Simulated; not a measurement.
# CH4SSn at 2 levels of theory: results, times and hardware

CH4SSn has 7 atoms, and is taken here with a charge of +1 and with spin multiplicity 2. A run at the MP2/ANO-RCC-VTZP level (188 basis functions) finished in 4.9 min, on 2 threads of an Arm Neoverse N1.

Neighbour distances include: Sn–S 2.38 Å, Sn–C 2.11 Å, C–S 1.84 Å, Sn–H 1.69 Å. Single points, run with an electronic-structure code. Each run used 2 threads of an Arm Neoverse N1.

| Method | Basis | Energy (hartree) | Correlation energy (hartree) | Wall time | Notes |
| --- | --- | --- | --- | --- | --- |
| CAM-B3LYP | def2-mTZVPP (102 functions) | −652.62829 | – | 14 s | unrestricted; core potential; also forces |
| MP2 | ANO-RCC-VTZP (188 functions) | −6613.10924 | −0.84436 | 4.9 min | 24 frozen orbitals; restricted open-shell |

No ratio is drawn from the two times, since the runs differ in settings.

The MP2/ANO-RCC-VTZP run was launched with `dft run in.yaml --threads 2 --pin off --events-out ev --progress --plain --max-ram 4352MiB`.

Times are wall-clock times, each measured once on a shared host, where other jobs can slow it. The times of the program are those of a development build of December 2026. Unless noted, its times include a search for a lower state from other starts. Results belong to these settings; their convergence is not shown here.
